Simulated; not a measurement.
# How long does r²SCAN take for Ba4Hg4?

The system is a slab of composition Ba4Hg4. A run at the r²SCAN level (8 atoms, 5×4×1 k mesh) took 38 s, on 8 threads of an Arm Neoverse N1. Every run below took under a minute.

Cell: 8 atoms, edges of 4.179, 5.910 and 23.864 Å, angles of 90°. Single points with forces, computed with an electronic-structure code. Settings: a 5×4×1 k mesh; no spin polarisation. Each one ran with 8 threads of an Arm Neoverse N1.

| Method | Basis | Gap (eV) | Largest force (eV/Å) | Wall time |
| --- | --- | --- | --- | --- |
| LDA | PAW, 420 eV | none | 0.379 | 5.6 s |
| PBE | norm-conserving potentials, 898 eV | none | 0.133 | 30 s |
| r²SCAN | norm-conserving potentials, 898 eV | none | 0.213 | 38 s |

No ratio to PBE is drawn for r²SCAN, since the runs differ in settings.

The r²SCAN run was launched with `dft run input.yaml --threads 8 --pin off --max-ram 65536MiB --backend cpu --events-out ev --progress --plain --runs-dir out`.

Times are wall-clock times, each measured once on a host that no other job shared. The times of the program are those of a development build of December 2026. The results hold for the settings shown, and need not be converged.
